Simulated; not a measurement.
# SiPNH6O at 3 levels of theory: results, times and hardware

SiPNH6O (SMILES N[SiH2]OP) has 10 atoms, and is taken here as neutral and with spin multiplicity 3, which need not be its ground state. A run at the PBE0-D4/def2-TZVPD level (217 basis functions) took 8.5 s, on 2 threads of an Arm Neoverse V1. Every run below took under five minutes.

Neighbour distances include: P–O 1.64 Å, Si–O 1.66 Å, Si–N 1.70 Å, P–H 1.42 to 1.43 Å. Single points, run with an electronic-structure code. Settings: unrestricted. Each one ran with 2 threads of an Arm Neoverse V1.
- PBEsol-D4 (aug-pcseg-2, 330 functions): 25 s; energy −762.38965 hartree
- B97M-V (def2-TZVPP, 230 functions; scalar-relativistic; also forces): 2.8 min; energy −765.57659 hartree, dipole 1.54 D
- PBE0-D4 (def2-TZVPD, 217 functions; density fitting; also forces): 8.5 s; energy −764.03188 hartree, dipole 1.39 D

No ratio to PBEsol-D4/aug-pcseg-2 is drawn for B97M-V/def2-TZVPP or PBE0-D4/def2-TZVPD, since the runs differ in settings.

The PBE0-D4/def2-TZVPD run was launched with `dft run in.yaml --threads 2 --pin off --events-out ev --progress --plain --max-ram 4352MiB`.

Each time is the wall time of a single run on a host shared with other jobs, which makes it rough. The program was a development build of December 2026, and later builds may differ in speed. Unless noted, its times include a search for a lower state from other starts. Results belong to these settings; their convergence is not shown here.
